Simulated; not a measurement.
# What HF and r²SCAN cost for C2HFMgO

C2HFMgO (SMILES F[C]12[CH+][Mg-]1[O]2) has 6 atoms, and is taken here as neutral and with spin multiplicity 1. A run at the r²SCAN-D4/def2-SVP level (79 basis functions) finished in 2.4 s, on 2 threads of an Intel Xeon at 2.5 GHz (Skylake/Cascade Lake). Every run below took under ten seconds.

Neighbour distances include: Mg–O 1.90 Å, Mg–C 2.02 to 2.20 Å, C–F 1.35 Å, C–O 1.29 Å. Single points, computed with an electronic-structure code. Hardware for each run: 2 threads of an Intel Xeon at 2.5 GHz (Skylake/Cascade Lake).

| Method | Basis | Energy (hartree) | Wall time | Notes |
| --- | --- | --- | --- | --- |
| r²SCAN-D4 | def2-SVP (79 functions) | −451.49307 | 2.4 s | no search from other starts |
| HF | STO-3G (30 functions) | −444.28973 | 0.42 s |  |

No ratio is drawn from the two times, since the runs differ in settings.

The r²SCAN-D4/def2-SVP run was launched with `dft run input.yaml --threads 2 --pin off --max-ram 4350MiB --events-out events.jsonl --progress --plain --runs-dir runs`.

Each time is the wall time of a single run on a host shared with other jobs, which makes it rough. The times of the program are those of a development build of December 2026. Unless noted, its times include a search for a lower state from other starts. Results belong to these settings; their convergence is not shown here.
